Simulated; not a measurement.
# The cost of calculations on Al4O6

Al4O6 has 10 atoms, and is taken here as neutral and with spin multiplicity 1. A run at the CCSD(T)/def2-SVP level (156 basis functions) finished in 44 s, on 4 threads of an Arm Neoverse V2, building on an earlier run. Every run below took under a minute.

Neighbour distances: Al–Al 2.51 to 2.89 Å, Al–O 1.65 to 1.89 Å. Single points, run with an electronic-structure code. Settings: no search from other starts; started from an earlier run. Each one ran with 4 threads of an Arm Neoverse V2.

| Method | Basis | Energy (hartree) | Correlation energy (hartree) | HOMO–LUMO gap (eV) | Dipole (D) | Wall time | Notes |
| --- | --- | --- | --- | --- | --- | --- | --- |
| PBE-D4 | def2-TZVP (334 functions) | −1420.77013 | – | – | 10.65 | 7.0 s | also forces |
| r²SCAN-D4 | def2-TZVP (334 functions) | −1421.45652 | – | – | – | 11 s |  |
| CAM-B3LYP-D4 | def2-TZVP (334 functions) | −1421.64478 | – | 1.65 | – | 28 s |  |
| PBE0-D4 | def2-TZVP (334 functions) | −1420.81306 | – | 0.55 | – | 19 s |  |
| ωB97M-V | def2-TZVP (334 functions) | −1421.59674 | – | 3.38 | – | 31 s |  |
| CCSD(T) | def2-SVP (156 functions) | −1417.94881 | −1.37728 | – | – | 44 s | 26 frozen orbitals |

No ratio to PBE-D4/def2-TZVP is drawn for the higher levels, since the runs differ in settings.

The CCSD(T)/def2-SVP run was launched with `dft run in.yaml --threads 4 --pin off --events-out ev --progress --plain --max-ram 8704MiB`.

Times are wall-clock times, each measured once on a host shared with other jobs, which makes it rough. The program was a development build of December 2026, and later builds may differ in speed. Results belong to these settings; their convergence is not shown here.
